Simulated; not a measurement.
# What PBE and HSE06 cost for TaOF3

The system is a crystal of composition TaOF3. A run at the HSE06 level (5 atoms, 6×6×6 k mesh) needed 1.7 min, on 4 threads of an Arm Neoverse V1.

Cell: 5 atoms, space group Immm, edges of 4.919 Å, angles of 134.2°, 131.5° and 68.9°, 12.55 Å³ per atom. Single points with forces and stress, computed with an electronic-structure code. Settings: no spin polarisation.

| Method | Basis | k mesh | Gap (eV) | Pressure (GPa) | Largest force (eV/Å) | Wall time | Hardware | Notes |
| --- | --- | --- | --- | --- | --- | --- | --- | --- |
| PBE | PAW, 420 eV | 10×10×10 | 2.97 | 6.9 | 0.288 | 5.7 s | 4 threads, Arm Neoverse V1 | also bands on a path |
| r²SCAN | PAW, 500 eV | 6×6×6 | 3.40 | 1.2 | 0.033 | 7.6 s | 4 threads, Arm Neoverse N1 |  |
| HF | PAW, 420 eV | 6×6×6 | 12.95 | 0.0 | 0.516 | 2.0 min | 4 threads, Arm Neoverse V1 | also bands on a path and fields on a grid |
| HSE06 | PAW, 420 eV | 6×6×6 | 4.49 | 1.2 | 0.290 | 1.7 min | 4 threads, Arm Neoverse V1 | also bands on a path |
| PBE0 | PAW, 420 eV | 6×6×6 | 5.24 | 1.2 | 0.278 | 1.7 min | 4 threads, Arm Neoverse V1 | also bands on a path and fields on a grid |

On like hardware and at like settings, PBE0 took about 0.84 times as long as HF. A ratio under one can come from fewer iterations or a quieter host. No ratio to HF is drawn for HSE06, since the runs differ in settings.

Starting cell: 5 atoms, space group Immm, edges of 5.175 Å, angles of 136.2°, 133.5° and 65.8°, 13.70 Å³ per atom. Relaxations of cell and atoms, computed with an electronic-structure code. Further output: fields on a grid. Settings: an 8×8×8 k mesh; no spin polarisation. Hardware for each run: 4 threads of an Arm Neoverse V1.

| Method | Basis | Relaxed volume (Å³/atom) | Gap (eV) | Wall time |
| --- | --- | --- | --- | --- |
| PBE-D4 | PAW, 420 eV | 13.84 | 2.91 | 20 s |
| r²SCAN+rVV10 | PAW, 500 eV | 12.55 | 3.39 | 71 s |

No ratio is drawn from the two times, since the runs differ in settings.

The HSE06 run was launched with `dft run input.yaml --threads 4 --pin off --max-ram 5529MiB --backend cpu --events-out ev --progress --plain --runs-dir out`.

Each time is the wall time of a single run on a shared host, where other jobs can slow it. The times of the program are those of a development build of December 2026. Gaps are read on the k mesh, which can miss the band edges. The results hold for the settings shown, and need not be converged.
